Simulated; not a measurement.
# CH2AlBO at 6 levels of theory: results, times and hardware

CH2AlBO has 6 atoms, and is taken here as neutral and with spin multiplicity 1. A run at the CCSD(T)/def2-TZVPP level (163 basis functions) finished in 17 s, on 2 threads of an Arm Neoverse V2.

Neighbour distances include: Al–O 1.78 Å, Al–C 2.16 Å, Al–B 2.02 Å, C–O 1.41 Å. Single points, run with an electronic-structure code. Settings: def2-TZVPP (163 functions). Each run used 2 threads of an Arm Neoverse V2.

| Method | Energy (hartree) | Correlation energy (hartree) | HOMO–LUMO gap (eV) | Wall time | Notes |
| --- | --- | --- | --- | --- | --- |
| PBE-D4 | −381.46632 | – | – | 1.4 s |  |
| r²SCAN-D4 | −381.66205 | – | – | 2.6 s |  |
| B3LYP-D4 | −381.79602 | – | – | 1.8 s |  |
| PBE0-D4 | −381.48626 | – | 3.73 | 1.5 s |  |
| ωB97M-V | −381.70029 | – | – | 6.0 s |  |
| CCSD(T) | −381.04386 | −0.60826 | – | 17 s | 8 frozen orbitals |

On like hardware and at like settings, r²SCAN-D4 took about 1.9 times as long as PBE-D4, ωB97M-V about 4.5 times and CCSD(T) about 13 times.

The CCSD(T) run was launched with `dft run in.yaml --threads 2 --pin off --events-out ev --progress --plain --max-ram 4352MiB`.

Each time is the wall time of a single run on a shared host, where other jobs can slow it. The program was a development build of December 2026, and later builds may differ in speed. Unless noted, its times include a search for a lower state from other starts. The results hold for the settings shown, and need not be converged.
